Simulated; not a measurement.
# Timings for CH10N2Si2: PBE, CCSD(T) and more

CH10N2Si2 (SMILES CN[SiH2][SiH2]N) has 15 atoms, and is taken here as neutral and with spin multiplicity 1. A run at the CCSD(T)/def2-TZVPP level (317 basis functions) took 2.6 min, on one NVIDIA H100 GPU and 2 threads of an AMD EPYC 7R13 (Zen 3). Every run below took under five minutes.

Neighbour distances include: Si–Si 2.35 Å, Si–N 1.72 to 1.73 Å, C–N 1.45 Å, Si–H 1.49 to 1.50 Å. Single points, computed with an electronic-structure code. Each one ran with one NVIDIA H100 GPU and 2 threads of an AMD EPYC 7R13 (Zen 3).

| Method | Basis | Energy (hartree) | Correlation energy (hartree) | HOMO–LUMO gap (eV) | Dipole (D) | Wall time | Notes |
| --- | --- | --- | --- | --- | --- | --- | --- |
| PBE-D4 | def2-TZVPP (317 functions) | −732.23827 | – | 4.33 | 1.44 | 12 s | also forces |
| r²SCAN-D4 | def2-TZVPP (317 functions) | −732.58942 | – | 4.93 | 1.45 | 14 s | also forces |
| PBE0-D4 | def2-TZVPP (317 functions) | −732.31480 | – | 6.47 | – | 12 s |  |
| ωB97M-V | def2-TZVPP (317 functions) | −732.60546 | – | 10.35 | 1.41 | 23 s | also forces |
| ωB97X-V | def2-TZVPP (317 functions) | −732.59471 | – | 10.82 | – | 21 s |  |
| B2PLYP | def2-TZVPP (317 functions) | −732.35716 | – | – | – | 11 s | 13 frozen orbitals |
| MP2 | def2-QZVPP (611 functions) | −731.52201 | −0.91755 | – | – | 16 s | 13 frozen orbitals |
| CCSD(T) | def2-TZVPP (317 functions) | −731.53280 | −0.95428 | – | – | 2.6 min | 13 frozen orbitals |

No ratio to PBE-D4/def2-TZVPP is drawn for the higher levels, because of different settings or a GPU on a shared host.

The CCSD(T)/def2-TZVPP run was launched with `dft run in.yaml --threads 2 --pin off --events-out ev --progress --plain --max-ram 32768MiB --backend cuda --devices 0, --max-vram 18GiB`.

Each time is the wall time of a single run on a shared host, where other jobs can slow it. Other jobs may have used the GPU too. The program was a development build of December 2026, and later builds may differ in speed. Unless noted, its times include a search for a lower state from other starts. The results hold for the settings shown, and need not be converged.
